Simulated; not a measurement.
Si2NHOF2 at 3 levels of theory: results, times and hardware

Si2NHOF2 (SMILES O[Si](F)=[N+]=[Si]F) has 7 atoms, and is taken here with a charge of +1 and with spin multiplicity 2. A run at the CCSD(T)/def2-SVP level (97 basis functions) finished in 25 s, on 2 threads of an Intel Xeon Platinum 8259CL (Cascade Lake). Every run below took under a minute.

Neighbour distances: Si–F 1.59 to 1.61 Å, Si–O 1.61 Å, Si–N 1.62 to 1.63 Å, O–H 0.98 Å. Single points, computed with an electronic-structure code. Settings: unrestricted. Each run used 2 threads of an Intel Xeon Platinum 8259CL (Cascade Lake).

Method   Basis                       Energy (hartree)  Correlation energy (hartree)  Wall time  Notes
MP2      def2-TZVPP (222 functions)  −907.81569        −1.10560                      17 s       14 frozen orbitals
CCSD(T)  def2-SVP (97 functions)     −906.95140        −0.89272                      25 s       14 frozen orbitals

No ratio is drawn from the two times, since the runs differ in settings.

Another geometry was used too. Neighbour distances: Si–F 1.57 to 1.58 Å, Si–O 1.56 Å, Si–N 1.65 Å, O–H 0.96 Å. Single point, run with an electronic-structure code. Settings: def2-SVP (97 functions); unrestricted; no search from other starts. r²SCAN-D4 took 2.5 s on 2 threads of an Intel Xeon Platinum 8259CL (Cascade Lake). Result: energy −908.44577 hartree.

The CCSD(T)/def2-SVP run was launched with:
    dft run input.yaml --threads 2 --pin off --max-ram 4350MiB --events-out events.jsonl --progress --plain --runs-dir runs

Each time is the wall time of a single run on a shared host, where other jobs can slow it. The program was a development build of December 2026, and later builds may differ in speed. Unless noted, its times include a search for a lower state from other starts. The results hold for the settings shown, and need not be converged.
